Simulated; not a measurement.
# Timings for AlBSiAsH2: HF and r²SCAN

AlBSiAsH2 has 6 atoms, and is taken here with a charge of −1 and with spin multiplicity 1. A run at the r²SCAN-D4/def2-SVPD level (122 basis functions) finished in 2.3 s, on 2 threads of an Arm Neoverse V1. Every run below took under ten seconds.

Neighbour distances include: Si–As 2.33 Å, B–As 1.85 Å, Al–Si 2.48 Å, Al–B 2.01 Å. Single points, computed with an electronic-structure code. Hardware for each run: 2 threads of an Arm Neoverse V1.
- r²SCAN-D4 (def2-SVPD, 122 functions; no search from other starts): 2.3 s; energy −2793.33336 hartree
- HF (STO-3G, 43 functions): 0.22 s; energy −2759.19780 hartree

No ratio is drawn from the two times, since the runs differ in settings.

The r²SCAN-D4/def2-SVPD run was launched with `dft run input.yaml --threads 2 --pin off --max-ram 4350MiB --events-out events.jsonl --progress --plain --runs-dir runs`.

Times are wall-clock times, each measured once on a host shared with other jobs, which makes it rough. The times of the program are those of a development build of December 2026. Unless noted, its times include a search for a lower state from other starts. Results belong to these settings; their convergence is not shown here.
